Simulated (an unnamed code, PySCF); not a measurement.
# The cost of calculations on C6H10FN

C6H10FN (SMILES N=C1CCCCC1F) has 18 atoms, and is taken here as neutral and with spin multiplicity 1. A run at the CCSD(T)/def2-SVP level (162 basis functions) took 70 s in the unnamed code, on 4 threads of an Arm Neoverse V1.

Neighbour distances include: C–F 1.40 Å, C–N 1.27 Å, C–C 1.52 to 1.55 Å, N–H 1.03 Å. Single points, computed with the unnamed code. Hardware for each run: 4 threads of an Arm Neoverse V1.

| Method | Basis | Energy (hartree) | Correlation energy (hartree) | Wall time | Notes |
| --- | --- | --- | --- | --- | --- |
| MP2 | def2-TZVPP (388 functions) | −388.50715 | −1.45408 | 15 s | 8 frozen orbitals |
| CCSD(T) | def2-SVP (162 functions) | −387.89626 | −1.28488 | 70 s | 8 frozen orbitals |

No ratio is drawn from the two times, since the runs differ in settings.

Another geometry was used too. Neighbour distances include: C–F 1.39 Å, C–N 1.26 Å, C–C 1.50 to 1.53 Å, N–H 1.02 Å. TDDFT calculation with polarisability and fields on a grid, run with PySCF 2.14.0 (with in-house routines). Settings: def2-SVPD (243 functions); density fitting; PBE0 (6 singlets and 2 triplets). Result: lowest singlet excitation 5.15 eV, HOMO–LUMO gap 7.11 eV.

Another geometry was used too. Neighbour distances include: C–F 1.39 Å, C–N 1.26 Å, C–C 1.51 to 1.54 Å, N–H 1.02 Å. Single point, run with the unnamed code. Settings: def2-SVP (162 functions); no search from other starts. r²SCAN-D4 took 2.4 s on 4 threads of an Arm Neoverse V1. Result: energy −388.73305 hartree.

The CCSD(T)/def2-SVP run was launched with `dft run input.yaml --threads 4 --pin off --max-ram 7830MiB --events-out events.jsonl --progress --plain --runs-dir runs`.

Times are wall-clock times, each measured once on a host shared with other jobs, which makes it rough. The times of the unnamed code are those of a development build of December 2026. Unless noted, its times include a search for a lower state from other starts. The results hold for the settings shown, and need not be converged.
